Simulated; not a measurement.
Timings for C3H7BO2: r²SCAN, CCSD(T) and more

C3H7BO2 (SMILES BC1OC1OC) has 13 atoms, and is taken here as neutral and with spin multiplicity 1. A run at the CCSD(T)/def2-SVP level (119 basis functions) needed 44 s, on 2 threads of an Intel Xeon at 2.5 GHz (Skylake/Cascade Lake). Every run below took under a minute.

Neighbour distances include: C–O 1.36 to 1.47 Å, C–C 1.52 Å, B–C 1.53 Å, C–H 1.10 to 1.11 Å. Single points, run with an electronic-structure code. Hardware for each run: 2 threads of an Intel Xeon at 2.5 GHz (Skylake/Cascade Lake).

Method   Basis                       Energy (hartree)  Correlation energy (hartree)  Wall time  Notes
MP2      def2-TZVPP (284 functions)  −293.18990        −1.06980                      25 s       6 frozen orbitals
CCSD(T)  def2-SVP (119 functions)    −292.71656        −0.93875                      44 s       6 frozen orbitals

No cost ratio is given, since the runs differ in settings.

Another geometry was used too. Neighbour distances include: C–O 1.37 to 1.43 Å, C–C 1.48 Å, B–C 1.55 Å, C–H 1.09 to 1.10 Å. Single point, run with an electronic-structure code. Settings: def2-SVP (119 functions); no search from other starts. r²SCAN-D4 took 4.5 s on 2 threads of an Intel Xeon at 2.5 GHz (Skylake/Cascade Lake). Result: energy −293.35361 hartree, HOMO–LUMO gap 4.44 eV.

The CCSD(T)/def2-SVP run was launched with:
    dft run input.yaml --threads 2 --pin off --max-ram 5220MiB --events-out events.jsonl --progress --plain --runs-dir runs

Times are wall-clock times, each measured once on a shared host, where other jobs can slow it. The program was a development build of December 2026, and later builds may differ in speed. Unless noted, its times include a search for a lower state from other starts. The results hold for the settings shown, and need not be converged.
